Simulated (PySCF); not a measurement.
# How long does PBE0 take for C5H15N2O2?

C5H15N2O2 (SMILES CC(C)=O.CO.NC=[NH2+]) has 24 atoms, and is taken here with a charge of +1 and with spin multiplicity 1. An NMR calculation at the PBE0/pcSseg-1 level (228 basis functions) took 93 s in PySCF, on 1 thread of an Arm Neoverse N1. Every run below took under five minutes.

Neighbour distances include: C–O 1.22 to 1.42 Å, C–N 1.30 to 1.31 Å, C–C 1.49 Å, O–H 0.96 Å. No bond of normal length joins CH5N2, C3H6O and CH4O, which come within 1.73 Å. NMR calculations, run with PySCF 2.14.0 (with in-house routines). Settings: density fitting. Each run used 1 thread of an Arm Neoverse N1.
- B97-2 (6-31G*, 156 functions; continuum solvent, dimethylsulfoxide): 54 s; mean C shielding 102.5 ppm, mean H shielding 28.01 ppm, HOMO–LUMO gap 6.86 eV
- PBE0 (pcSseg-1, 228 functions; also field gradients): 93 s; mean C shielding 83.4 ppm, mean H shielding 26.87 ppm, HOMO–LUMO gap 7.19 eV

No cost ratio is given, since the runs differ in settings.

Times are wall-clock times, each measured once on a shared host, where other jobs can slow it. Results belong to these settings; their convergence is not shown here.
